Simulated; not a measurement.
# Timings for C27H18N2: PBE, PBE0 and more

C27H18N2 has 47 atoms, and is taken here with a charge of −1 and with spin multiplicity 2. A run at the PBE0-D4/def2-TZVP level (1007 basis functions) took 24 s, on one NVIDIA H100 GPU and 2 threads of an AMD EPYC 7R13 (Zen 3).

Neighbour distances: C–N 1.17 to 1.45 Å, C–C 1.22 to 1.42 Å, C–H 1.09 to 1.11 Å. Single points, computed with an electronic-structure code. Settings: def2-TZVP (1007 functions); unrestricted; no search from other starts; density fitting. Hardware for each run: one NVIDIA H100 GPU and 2 threads of an AMD EPYC 7R13 (Zen 3).

| Method | Energy (hartree) | Wall time | Notes |
| --- | --- | --- | --- |
| PBE-D4 | −1148.09398 | 19 s | started from an earlier run |
| revPBE-D4 | −1149.36902 | 14 s | started from an earlier run |
| PBE0-D4 | −1148.14879 | 24 s |  |

No ratio to PBE-D4 is drawn for PBE0-D4, since the runs differ in settings. The highest filled level lies above zero in at least one run, where the extra charge is then held only by the finite basis.

The starting geometry is the same as above. Geometry optimisation, run with an electronic-structure code. Settings: def2-SVP (496 functions); unrestricted; no search from other starts; density fitting. r²SCAN-D4 took 2.8 min on one NVIDIA H100 GPU and 2 threads of an AMD EPYC 7R13 (Zen 3). Result: energy −1147.61779 hartree.

The PBE0-D4/def2-TZVP run was launched with `dft run in.yaml --threads 2 --pin off --events-out ev --progress --plain --max-ram 32768MiB --backend cuda --devices 0, --max-vram 18GiB`.

Times are wall-clock times, each measured once on a host shared with other jobs, which makes it rough. Other jobs may have used the GPU too. The program was a development build of December 2026, and later builds may differ in speed. Results belong to these settings; their convergence is not shown here.
